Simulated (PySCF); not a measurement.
# C6H13BO2 at 2 levels of theory: results, times and hardware

C6H13BO2 (SMILES COB(C=C(C)C)OC) has 22 atoms, and is taken here as neutral and with spin multiplicity 1. An NMR calculation at the B3LYP/pcSseg-1 level (218 basis functions) took 1.8 min in PySCF, on 1 thread of an Intel Xeon at 2.5 GHz. Every run below took under five minutes.

Neighbour distances include: C–O 1.40 Å, B–O 1.36 to 1.37 Å, C–C 1.35 to 1.50 Å, B–C 1.56 Å. NMR calculations, computed with PySCF 2.14.0 (with in-house routines). Settings: pcSseg-1 (218 functions); density fitting. Hardware for each run: 1 thread of an Intel Xeon at 2.5 GHz.

| Method | Mean C shielding (ppm) | Mean H shielding (ppm) | HOMO–LUMO gap (eV) | Wall time | Notes |
| --- | --- | --- | --- | --- | --- |
| B3LYP | 103.5 | 28.36 | 6.12 | 1.8 min |  |
| PBE0 | 109.2 | 28.25 | 6.54 | 98 s | also field gradients |

No cost ratio is given, since the runs differ in settings.

Times are wall-clock times, each measured once on a host shared with other jobs, which makes it rough. The results hold for the settings shown, and need not be converged.
